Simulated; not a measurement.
# Ca15CdF32: results and run times by method

The system is a periodic cell of composition Ca15CdF32. A run at the HSE06 level (96 atoms, 1×1×1 k mesh) finished in 50 s, on one NVIDIA H100 GPU and 4 threads of an AMD EPYC 7R13 (Zen 3).

Cell: 96 atoms, space group Cmmm, edges of 10.837 Å, angles of 90°, 13.26 Å³ per atom. Single point with forces, populations and analysis of states, computed with an electronic-structure code. Settings: plane waves to 420 eV with PAW; a 1×1×1 k mesh; no spin polarisation. HSE06 took 50 s on one NVIDIA H100 GPU and 4 threads of an AMD EPYC 7R13 (Zen 3). Result: gap 8.28 eV, largest force 0.023 eV/Å.

Starting cell: 96 atoms, edges of 10.838 Å, angles of 90°, 13.26 Å³ per atom. Relaxation of the atoms and part of the cell, computed with an electronic-structure code. Further output: populations. Settings: plane waves to 420 eV with PAW; a 1×1×1 shifted k mesh; no spin polarisation; symmetry off. PBEsol took 7.9 s on one NVIDIA H100 GPU and 4 threads of an AMD EPYC 7R13 (Zen 3). Result: relaxed volume 13.26 Å³/atom, gap 6.12 eV.

The HSE06 run was launched with `dft run in.yaml --threads 4 --pin off --max-ram 61750MiB --runs-dir r --events-out ev --progress --plain --backend cuda --devices 0, --max-vram 37GiB`.

Each time is the wall time of a single run on a shared host, where other jobs can slow it. Other jobs may have used the GPU too. The times of the program are those of a development build of December 2026. Gaps are read on the k mesh, which can miss the band edges. The results hold for the settings shown, and need not be converged.
